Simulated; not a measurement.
# Timings for CHF2NSi: PBEsol and PBE0-DH

CHF2NSi (SMILES FC1=N[SiH]1F) has 6 atoms, and is taken here as neutral and with spin multiplicity 3, which need not be its ground state. A run at the PBE0-DH/aug-cc-pVDZ level (128 basis functions) needed 13 s, on 2 threads of an Arm Neoverse V2. Every run below took under a minute.

Neighbour distances include: Si–F 1.58 Å, Si–N 1.76 Å, Si–C 1.75 Å, C–F 1.31 Å. Single points with forces, computed with an electronic-structure code. Settings: aug-cc-pVDZ (128 functions); unrestricted. Each run used 2 threads of an Arm Neoverse V2.
- PBEsol-D4: 5.5 s; energy −580.60526 hartree, dipole 1.84 D
- PBE0-DH (9 frozen orbitals; density fitting): 13 s; energy −582.05137 hartree

No ratio is drawn from the two times, since the runs differ in settings.

The PBE0-DH run was launched with `dft run in.yaml --threads 2 --pin off --events-out ev --progress --plain --max-ram 4352MiB`.

Each time is the wall time of a single run on a host shared with other jobs, which makes it rough. The times of the program are those of a development build of December 2026. Unless noted, its times include a search for a lower state from other starts. The results hold for the settings shown, and need not be converged.
